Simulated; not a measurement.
# The cost of calculations on NaSi2OCl2

NaSi2OCl2 has 6 atoms, and is taken here as neutral and with spin multiplicity 2. A run at the r²SCAN-D4/def2-SVP level (101 basis functions) took 6.9 s, on 2 threads of an Arm Neoverse V1.

Neighbour distances include: Si–Cl 2.05 to 2.23 Å, Na–Cl 2.51 Å, Na–Si 2.77 to 2.85 Å, Si–O 1.61 to 1.65 Å. Single points, run with an electronic-structure code. Settings: unrestricted. Each run used 2 threads of an Arm Neoverse V1.

| Method | Basis | Energy (hartree) | Wall time | Notes |
| --- | --- | --- | --- | --- |
| r²SCAN-D4 | def2-SVP (101 functions) | −1736.27038 | 6.9 s | no search from other starts |
| HF | STO-3G (50 functions) | −1714.19397 | 0.97 s |  |

No ratio is drawn from the two times, since the runs differ in settings.

The r²SCAN-D4/def2-SVP run was launched with `dft run input.yaml --threads 2 --pin off --max-ram 4350MiB --events-out events.jsonl --progress --plain --runs-dir runs`.

Times are wall-clock times, each measured once on a host shared with other jobs, which makes it rough. The times of the program are those of a development build of December 2026. Unless noted, its times include a search for a lower state from other starts. The results hold for the settings shown, and need not be converged.
